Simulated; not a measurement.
How long does HSE06 take for SiSe2?

The system is a crystal of composition SiSe2. A run at the HSE06 level (3 atoms, 4×4×4 k mesh) needed 12 s, on 4 threads of an Arm Neoverse V2.

Cell: 3 atoms, space group R3m, edges of 6.480 Å, angles of 30.8°, 21.04 Å³ per atom. Single points, run with an electronic-structure code. Settings: no spin polarisation.

Method  Basis        k mesh  Gap (eV)  Pressure (GPa)  Largest force (eV/Å)  Wall time  Hardware                    Notes
PBE     PAW, 420 eV  6×6×6   none      2.2             0.215                 2.0 s      4 threads, Arm Neoverse N1  also forces and stress
r²SCAN  PAW, 500 eV  6×6×6   none      –               –                     64 s       4 threads, Arm Neoverse V1  also optical spectra
HSE06   PAW, 420 eV  4×4×4   none      0.0             0.099                 12 s       4 threads, Arm Neoverse V2  also forces and stress

No ratio to PBE is drawn for r²SCAN or HSE06, since the runs differ in hardware and settings.

The HSE06 run was launched with:
    dft run input.yaml --threads 4 --pin off --max-ram 3686MiB --backend cpu --events-out ev --progress --plain --runs-dir out

Times are wall-clock times, each measured once on a shared host, where other jobs can slow it. The times of the program are those of a development build of December 2026. The 4×4×4 mesh is coarse, and a denser one would cost more. The results hold for the settings shown, and need not be converged.
